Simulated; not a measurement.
How long does B97M-V take for C7H7F6GaO2?

C7H7F6GaO2 has 23 atoms, and is taken here with a charge of −1 and with spin multiplicity 2. A run at the B97M-V/cc-pVDZ level (272 basis functions) took 15 s, on one NVIDIA H100 GPU and 2 threads of an AMD EPYC 7R13 (Zen 3). Every run below took under a minute.

Neighbour distances include: Ga–O 2.02 Å, Ga–C 1.96 to 1.97 Å, C–F 1.35 Å, C–O 1.27 Å. Single points, run with an electronic-structure code. Settings: unrestricted. Each one ran with one NVIDIA H100 GPU and 2 threads of an AMD EPYC 7R13 (Zen 3).

Method  Basis                    Energy (hartree)  Wall time  Notes
SVWN5   6-31G (176 functions)    −2934.53844       4.5 s      no search from other starts
B97M-V  cc-pVDZ (272 functions)  −2944.85477       15 s       also forces

No cost ratio is given, since the runs differ in settings.

The B97M-V/cc-pVDZ run was launched with:
    dft run in.yaml --threads 2 --pin off --events-out ev --progress --plain --max-ram 32768MiB --backend cuda --devices 0, --max-vram 18GiB

Times are wall-clock times, each measured once on a host shared with other jobs, which makes it rough. Other jobs may have used the GPU too. The times of the program are those of a development build of December 2026. Unless noted, its times include a search for a lower state from other starts. Results belong to these settings; their convergence is not shown here.
